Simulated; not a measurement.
How long does CCSDT(Q) take for HfH2?

HfH2 has 3 atoms, and is taken here as neutral and with spin multiplicity 3, which need not be its ground state. A run at the CCSDT(Q)/def2-TZVPP level (84 basis functions) finished in 3.3 min, on 1 thread of an Arm Neoverse N1. Every run below took under five minutes.

Neighbour distances: Hf–H 1.91 Å. Single points, computed with an electronic-structure code. Settings: core potential.

Method     Basis                       Energy (hartree)  Correlation energy (hartree)  Wall time  Hardware                                            Notes
PBE        def2-TZVPP (84 functions)   −49.05579         –                             17 s       1 thread, Arm Neoverse N1                           unrestricted
r²SCAN     def2-TZVPP (84 functions)   −49.06929         –                             34 s       1 thread, Arm Neoverse N1                           unrestricted; also forces
HF         def2-TZVPP (84 functions)   −48.52868         –                             2.7 s      1 thread, Arm Neoverse N1                           unrestricted
B3LYP      def2-TZVPP (84 functions)   −49.07581         –                             11 s       1 thread, Arm Neoverse N1                           unrestricted
CAM-B3LYP  def2-TZVPP (84 functions)   −49.00653         –                             16 s       1 thread, Arm Neoverse N1                           unrestricted
ωB97M-V    def2-TZVPP (84 functions)   −48.95927         –                             69 s       1 thread, Arm Neoverse N1                           unrestricted; also forces
B2PLYP     def2-TZVPP (84 functions)   −48.87879         –                             14 s       1 thread, Arm Neoverse N1                           4 frozen orbitals; unrestricted
MP2        def2-SVP (42 functions)     −48.67510         −0.16967                      0.99 s     1 thread, Arm Neoverse V2                           no frozen orbitals; restricted open-shell; also forces
RPA@PBE    def2-TZVPP (84 functions)   −48.71755         −0.20126                      29 s       1 thread, Arm Neoverse N1                           4 frozen orbitals; unrestricted
CCSD(T)    def2-TZVPP (84 functions)   −48.62473         −0.09605                      39 s       1 × NVIDIA H100 + 2 threads, AMD EPYC 7R13 (Zen 3)  4 frozen orbitals; unrestricted
CCSD(T)    def2-QZVPP (141 functions)  −48.63020         −0.09980                      6.0 s      1 × NVIDIA H100 + 2 threads, AMD EPYC 7R13 (Zen 3)  4 frozen orbitals; unrestricted
CCSDT(Q)   def2-TZVPP (84 functions)   −48.62540         −0.09673                      3.3 min    1 thread, Arm Neoverse N1                           4 frozen orbitals; unrestricted
full CI    def2-TZVP (52 functions)    −48.60722         –                             41 s       1 × NVIDIA H100 + 2 threads, AMD EPYC 7R13 (Zen 3)  4 frozen orbitals; restricted open-shell

No ratio to PBE/def2-TZVPP is drawn for the higher levels, because of different hardware or settings or searches for a lower state. CCSDT(Q)/def2-TZVPP lies 0.67 millihartree below CCSD(T)/def2-TZVPP.

The CCSDT(Q)/def2-TZVPP run was launched with:
    dft run in.yaml --threads 1 --pin off --events-out ev --progress --plain --max-ram 2393MiB

Each time is the wall time of a single run on a shared host, where other jobs can slow it. Other jobs may have used the GPU too. The program was a development build of December 2026, and later builds may differ in speed. Unless noted, its times include a search for a lower state from other starts. The results hold for the settings shown, and need not be converged.
